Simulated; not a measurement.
What PBE and CCSD(T) cost for Rb3H3

Rb3H3 has 6 atoms, and is taken here with a charge of +1 and with spin multiplicity 2. A run at the CCSD(T)/def2-TZVPP level (162 basis functions) needed 4.2 min, on 4 threads of an Arm Neoverse V2, building on an earlier run. Every run below took under five minutes.

Neighbour distances: Rb–Rb 5.09 to 5.25 Å, Rb–H 2.51 to 2.59 Å, H–H 0.75 Å. No bond of normal length joins Rb3H and H2, which come within 2.67 Å. Single points, computed with an electronic-structure code. Settings: unrestricted; no search from other starts; core potential; started from an earlier run. Hardware for each run: 4 threads of an Arm Neoverse V2.

Method        Basis                       Energy (hartree)  Correlation energy (hartree)  Wall time  Notes
LDA           def2-TZVP (117 functions)   −73.57388         –                             1.1 s
PBE-D4        def2-TZVP (117 functions)   −73.90034         –                             2.3 s
B97M-V        def2-TZVP (117 functions)   −73.97458         –                             15 s
r²SCAN-D4     def2-TZVP (117 functions)   −73.95229         –                             5.5 s
CAM-B3LYP-D4  def2-TZVP (117 functions)   −73.84294         –                             3.0 s
r²SCANh-D4    def2-TZVP (117 functions)   −73.93521         –                             6.0 s
ωB97X-V       def2-TZVP (117 functions)   −73.88967         –                             11 s
MP2           def2-TZVP (117 functions)   −73.24972         −0.24291                      0.75 s     no frozen orbitals
RPA@PBE       def2-TZVP (117 functions)   −73.43956         −0.44508                      3.6 s      no frozen orbitals
CCSD(T)       def2-TZVPP (162 functions)  −73.39354         −0.38585                      4.2 min    no frozen orbitals

No ratio to PBE-D4/def2-TZVP is drawn for the higher levels, because of different settings or a start from an earlier run.

The CCSD(T)/def2-TZVPP run was launched with:
    dft run in.yaml --threads 4 --pin off --events-out ev --progress --plain --max-ram 3916MiB

Times are wall-clock times, each measured once on a host shared with other jobs, which makes it rough. The program was a development build of December 2026, and later builds may differ in speed. Results belong to these settings; their convergence is not shown here.
